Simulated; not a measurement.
# What r²SCAN and CCSD(T) cost for InPH6O3

InPH6O3 has 11 atoms, and is taken here as neutral and with spin multiplicity 1. A run at the CCSD(T)/def2-SVP level (116 basis functions) finished in 23 s, on 2 threads of an Arm Neoverse V1. Every run below took under a minute.

Neighbour distances include: In–P 3.08 Å, In–O 2.16 to 2.17 Å, P–O 1.55 to 2.04 Å, In–H 1.72 Å. Single points, computed with an electronic-structure code. Settings: core potential. Each one ran with 2 threads of an Arm Neoverse V1.

| Method | Basis | Energy (hartree) | Correlation energy (hartree) | Wall time | Notes |
| --- | --- | --- | --- | --- | --- |
| MP2 | def2-TZVPP (269 functions) | −759.40834 | −1.19720 | 9.9 s | 12 frozen orbitals |
| CCSD(T) | def2-SVP (116 functions) | −758.62589 | −0.85225 | 23 s | 12 frozen orbitals |

No cost ratio is given, since the runs differ in settings.

Another geometry was used too. Neighbour distances include: In–P 3.05 Å, In–O 2.05 to 2.22 Å, P–O 1.50 to 2.16 Å, In–H 1.67 to 1.68 Å. Single point, computed with an electronic-structure code. Settings: def2-SVP (116 functions); no search from other starts; core potential. r²SCAN-D4 took 2.8 s on 2 threads of an Arm Neoverse V1. Result: energy −760.44415 hartree, HOMO–LUMO gap 5.93 eV.

The CCSD(T)/def2-SVP run was launched with `dft run input.yaml --threads 2 --pin off --max-ram 5220MiB --events-out events.jsonl --progress --plain --runs-dir runs`.

Each time is the wall time of a single run on a shared host, where other jobs can slow it. The times of the program are those of a development build of December 2026. Unless noted, its times include a search for a lower state from other starts. The results hold for the settings shown, and need not be converged.
